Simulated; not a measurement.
# CH2MgNSi: results and run times by method

CH2MgNSi has 6 atoms, and is taken here as neutral and with spin multiplicity 2. A run at the r²SCAN-D4/def2-SVP level (74 basis functions) finished in 2.3 s, on 2 threads of an Intel Xeon at 2.7 GHz.

Neighbour distances include: Mg–Si 2.50 Å, Si–C 1.87 Å, Mg–N 2.02 Å, C–N 1.25 Å. Single points, run with an electronic-structure code. Settings: unrestricted. Each one ran with 2 threads of an Intel Xeon at 2.7 GHz.

| Method | Basis | Energy (hartree) | Wall time | Notes |
| --- | --- | --- | --- | --- |
| r²SCAN-D4 | def2-SVP (74 functions) | −583.19014 | 2.3 s | no search from other starts |
| HF | STO-3G (30 functions) | −574.91897 | 1.8 s |  |

No ratio is drawn from the two times, since the runs differ in settings. ⟨S²⟩ of the unrestricted determinant reaches 1.51, against 0.75 for a pure spin state.

The r²SCAN-D4/def2-SVP run was launched with `dft run input.yaml --threads 2 --pin off --max-ram 4350MiB --events-out events.jsonl --progress --plain --runs-dir runs`.

Times are wall-clock times, each measured once on a shared host, where other jobs can slow it. The program was a development build of December 2026, and later builds may differ in speed. Unless noted, its times include a search for a lower state from other starts. Results belong to these settings; their convergence is not shown here.
